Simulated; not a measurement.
# Timings for LiGeNH4: PBE, CCSD(T) and more

LiGeNH4 has 7 atoms, and is taken here as neutral and with spin multiplicity 1. A run at the CCSD(T)/def2-TZVPP level (154 basis functions) needed 30 s, on 2 threads of an Arm Neoverse V1. Every run below took under a minute.

Neighbour distances include: Ge–N 1.80 Å, Li–Ge 2.65 Å, Li–N 1.74 Å, Ge–H 1.55 to 1.59 Å. Single points, run with an electronic-structure code. Settings: def2-TZVPP (154 functions). Each one ran with 2 threads of an Arm Neoverse V1.

| Method | Energy (hartree) | Correlation energy (hartree) | HOMO–LUMO gap (eV) | Wall time | Notes |
| --- | --- | --- | --- | --- | --- |
| PBE-D4 | −2141.30363 | – | – | 1.9 s |  |
| r²SCAN-D4 | −2141.66759 | – | – | 4.0 s |  |
| B3LYP-D4 | −2141.77947 | – | – | 2.4 s |  |
| PBE0-D4 | −2141.36593 | – | 4.56 | 2.1 s |  |
| ωB97M-V | −2141.55662 | – | – | 8.5 s |  |
| CCSD(T) | −2140.19192 | −0.57076 | – | 30 s | 10 frozen orbitals |

On like hardware and at like settings, r²SCAN-D4 took about 2.1 times as long as PBE-D4, ωB97M-V about 4.6 times and CCSD(T) about 16 times.

The CCSD(T) run was launched with `dft run in.yaml --threads 2 --pin off --events-out ev --progress --plain --max-ram 4352MiB`.

Each time is the wall time of a single run on a host shared with other jobs, which makes it rough. The times of the program are those of a development build of December 2026. Unless noted, its times include a search for a lower state from other starts. Results belong to these settings; their convergence is not shown here.
